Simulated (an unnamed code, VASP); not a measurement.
Zn16HS16 at 3 levels of theory: results, times and hardware

The system is a supercell of composition Zn16HS16 with a charge of −1 per cell. A run at the PBE0 level (33 atoms, 1×1×1 k mesh) took 11 min in VASP, with 1 MPI rank on an Intel Xeon.

Cell: 33 atoms, edges of 9.429 Å, angles of 109.5°, 19.55 Å³ per atom. Single points with forces and stress, computed with VASP 6.6.1. Settings: plane waves to 400 eV with PAW (H, S, Zn); a 1×1×1 k mesh; no spin polarisation. Each run used 1 MPI rank on an Intel Xeon.

Method  Largest force (eV/Å)  Wall time  Notes
PBE     0.008                 2.5 min
PBE0    0.062                 11 min     PRECFOCK = Fast

With matching settings and hardware, PBE0 took about 4.5 times as long as PBE. The time of PBE0 includes a first step with PBE, which took 2.2 min.

Cell: 33 atoms, edges of 9.429 Å, angles of 109.5°, 19.55 Å³ per atom. Its atoms' positions may differ from those above. Single points with forces, run with the unnamed code. Settings: no spin polarisation. Each one ran with 8 threads of an Intel Xeon 6975P-C (Granite Rapids).

Method  Basis                         k mesh         Gap (eV)  Largest force (eV/Å)
PBE     PAW (an earlier set), 420 eV  2×2×2 shifted  2.71      0.015
r²SCAN  PAW (an earlier set), 500 eV  1×1×1 shifted  3.40      0.108

Each step of the PBE0 run was launched with:
    mpirun -np 1 vasp_gam > vasp.out

Times are wall-clock times, each measured once on a shared host, where other jobs can slow it. The unnamed code was a development build of December 2026. Gaps lie between the cell's highest filled and lowest empty level on the k mesh. The 1×1×1 mesh is coarse, and a denser one would cost more. Results belong to these settings; their convergence is not shown here.
